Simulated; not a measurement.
# How long does CCSD(T) take for K2H3?

K2H3 has 5 atoms, and is taken here as neutral and with spin multiplicity 4, which need not be its ground state. A run at the CCSD(T)/def2-TZVPP level (108 basis functions) took 21 s, on 4 threads of an Intel Xeon at 2.5 GHz, building on an earlier run. Every run below took under a minute.

Neighbour distances: H–H 0.75 Å. No bond of normal length joins K, K, H and H2, which come within 2.82 Å. Single points, run with an electronic-structure code. Settings: unrestricted. Hardware for each run: 4 threads of an Intel Xeon at 2.5 GHz.

| Method | Basis | Energy (hartree) | Correlation energy (hartree) | Wall time | Notes |
| --- | --- | --- | --- | --- | --- |
| PBE-D4 | def2-TZVP (84 functions) | −1201.06448 | – | 3.8 s | no search from other starts; started from an earlier run |
| revPBE-D4 | def2-TZVP (84 functions) | −1201.32796 | – | 4.2 s | no search from other starts; started from an earlier run |
| B97M-V | def2-TZVP (84 functions) | −1201.18472 | – | 14 s | no search from other starts; started from an earlier run |
| r²SCAN-D4 | def2-TZVP (84 functions) | −1201.41536 | – | 7.5 s | no search from other starts; started from an earlier run |
| HF | STO-3G (29 functions) | −1187.73737 | – | 0.72 s | no search from other starts |
| BHLYP-D4 | def2-TZVP (84 functions) | −1201.53119 | – | 6.0 s | no search from other starts; started from an earlier run |
| PBE0-D4 | def2-TZVP (84 functions) | −1201.16202 | – | 9.6 s | started from an earlier run |
| r²SCAN0-D4 | def2-TZVP (84 functions) | −1201.42040 | – | 8.6 s | no search from other starts; started from an earlier run |
| B2PLYP | def2-TZVP (84 functions) | −1201.18131 | – | 7.0 s | 10 frozen orbitals; no search from other starts; started from an earlier run |
| MP2 | def2-TZVP (84 functions) | −1200.27897 | −0.34878 | 1.2 s | 10 frozen orbitals; no search from other starts; started from an earlier run |
| RPA@PBE | def2-TZVP (84 functions) | −1200.51509 | −0.59540 | 4.5 s | 10 frozen orbitals; no search from other starts; started from an earlier run |
| CCSD(T) | def2-TZVPP (108 functions) | −1200.31986 | −0.38915 | 21 s | 10 frozen orbitals; no search from other starts; started from an earlier run |

No ratio to PBE-D4/def2-TZVP is drawn for the higher levels, because of different settings or a start from an earlier run.

The CCSD(T)/def2-TZVPP run was launched with `dft run in.yaml --threads 4 --pin off --events-out ev --progress --plain --max-ram 3916MiB`.

Times are wall-clock times, each measured once on a host shared with other jobs, which makes it rough. The times of the program are those of a development build of December 2026. Unless noted, its times include a search for a lower state from other starts. Results belong to these settings; their convergence is not shown here.
